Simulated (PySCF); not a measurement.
How long does B3LYP take for C7H11GeNO?

C7H11GeNO (SMILES CC(=O)c1[c]([GeH3])ccn1C) has 21 atoms, and is taken here as neutral and with spin multiplicity 1. A run at the B3LYP/6-31G* level (180 basis functions) needed 19 s in PySCF, on 1 thread of an Arm Neoverse V1.

Neighbour distances include: Ge–C 1.93 Å, C–O 1.22 Å, C–N 1.34 to 1.44 Å, C–C 1.37 to 1.51 Å. Single point, computed with PySCF 2.14.0 (with in-house routines). Settings: 6-31G* (180 functions); density fitting. B3LYP took 19 s on 1 thread of an Arm Neoverse V1. Result: energy −2480.07688 hartree, HOMO–LUMO gap 5.13 eV, dipole 1.96 D.

The geometry is the same as above. NMR calculation, computed with PySCF 2.14.0 (with in-house routines). Settings: 6-31G* (180 functions); density fitting. KT2 took 61 s on 1 thread of an Arm Neoverse V1. Result: mean C shielding 98.7 ppm, mean H shielding 28.34 ppm, HOMO–LUMO gap 3.70 eV.

Times are wall-clock times, each measured once on a shared host, where other jobs can slow it. Results belong to these settings; their convergence is not shown here.
